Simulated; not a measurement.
# What r²SCAN and PBE0 cost for CH5SSi

CH5SSi has 8 atoms, and is taken here with a charge of −1 and with spin multiplicity 1. A geometry optimisation at the PBE0-D4/def2-TZVPD level (171 basis functions) took 30 s, on 2 threads of an Arm Neoverse V2. Every run below took under a minute.

Neighbour distances include: Si–S 2.53 Å, C–S 1.82 Å, Si–C 1.86 Å, Si–H 1.46 to 1.53 Å. Single points, run with an electronic-structure code. Hardware for each run: 2 threads of an Arm Neoverse V1.
- r²SCAN-D4 (def2-SVPD, 111 functions; no search from other starts): 1.6 s; energy −728.50133 hartree
- HF (STO-3G, 28 functions): 0.10 s; energy −718.87371 hartree

No cost ratio is given, since the runs differ in settings.

Neighbour distances at the start include: Si–S 2.53 Å, C–S 1.82 Å, Si–C 1.86 Å, Si–H 1.46 to 1.53 Å. Geometry optimisation, computed with an electronic-structure code. Settings: def2-TZVPD (171 functions). PBE0-D4 took 30 s on 2 threads of an Arm Neoverse V2. Result: energy −728.55534 hartree.

The PBE0-D4/def2-TZVPD run was launched with `dft run in.yaml --threads 2 --pin off --events-out ev --progress --plain --max-ram 4352MiB`.

Times are wall-clock times, each measured once on a host shared with other jobs, which makes it rough. The times of the program are those of a development build of December 2026. Unless noted, its times include a search for a lower state from other starts. The results hold for the settings shown, and need not be converged.
